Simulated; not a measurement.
# GeSi2H5F at 2 levels of theory: results, times and hardware

GeSi2H5F (SMILES F[SiH2][Ge][SiH3]) has 9 atoms, and is taken here as neutral and with spin multiplicity 3, which need not be its ground state. A run at the PBE0/def2-TZVPD level (225 basis functions) needed 22 s, on 2 threads of an Intel Xeon Platinum 8259CL (Cascade Lake). Every run below took under a minute.

Neighbour distances: Ge–Si 2.43 to 2.45 Å, Si–F 1.64 Å, Si–H 1.49 to 1.50 Å. Single point, run with an electronic-structure code. Settings: def2-TZVPD (225 functions); unrestricted. PBE0 took 22 s on 2 threads of an Intel Xeon Platinum 8259CL (Cascade Lake). Result: energy −2758.27986 hartree.

Another geometry was used too. Neighbour distances: Ge–Si 2.40 to 2.41 Å, Si–F 1.64 Å, Si–H 1.47 to 1.48 Å. Single point, run with an electronic-structure code. Settings: def2-SVP (107 functions); unrestricted; no search from other starts. r²SCAN-D4 took 5.1 s on 2 threads of an Intel Xeon Platinum 8259CL (Cascade Lake). Result: energy −2758.18394 hartree.

The PBE0/def2-TZVPD run was launched with `dft run input.yaml --threads 2 --pin off --max-ram 4350MiB --events-out events.jsonl --progress --plain --runs-dir runs`.

Each time is the wall time of a single run on a shared host, where other jobs can slow it. The times of the program are those of a development build of December 2026. Unless noted, its times include a search for a lower state from other starts. Results belong to these settings; their convergence is not shown here.
